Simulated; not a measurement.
# BN2H3F2: results and run times by method

BN2H3F2 (SMILES [NH3+][N-]B(F)F) has 8 atoms, and is taken here as neutral and with spin multiplicity 1. A run at the CCSD(T)/def2-SVP level (85 basis functions) needed 5.7 s, on 1 thread of an AMD EPYC 9R45 (Zen 5).

Neighbour distances: B–F 1.33 to 1.37 Å, N–N 1.41 Å, B–N 1.38 Å, N–H 1.03 to 1.04 Å. Single points, computed with an electronic-structure code. Each one ran with 1 thread of an AMD EPYC 9R45 (Zen 5).

| Method | Basis | Energy (hartree) | Correlation energy (hartree) | Wall time | Notes |
| --- | --- | --- | --- | --- | --- |
| MP2 | def2-TZVPP (197 functions) | −335.44815 | −1.01473 | 3.0 s | 5 frozen orbitals |
| CCSD(T) | def2-SVP (85 functions) | −334.85065 | −0.83105 | 5.7 s | 5 frozen orbitals |

No cost ratio is given, since the runs differ in settings.

Another geometry was used too. Neighbour distances: B–F 1.33 to 1.38 Å, N–N 1.43 Å, B–N 1.36 Å, N–H 1.03 to 1.04 Å. Single point, computed with an electronic-structure code. Settings: def2-SVP (85 functions); no search from other starts. r²SCAN-D4 took 0.90 s on 1 thread of an AMD EPYC 9R45 (Zen 5). Result: energy −335.50004 hartree, HOMO–LUMO gap 5.28 eV.

The CCSD(T)/def2-SVP run was launched with `dft run input.yaml --threads 1 --pin off --max-ram 2610MiB --events-out events.jsonl --progress --plain --runs-dir runs`.

Each time is the wall time of a single run on a host shared with other jobs, which makes it rough. The times of the program are those of a development build of December 2026. Unless noted, its times include a search for a lower state from other starts. Results belong to these settings; their convergence is not shown here.
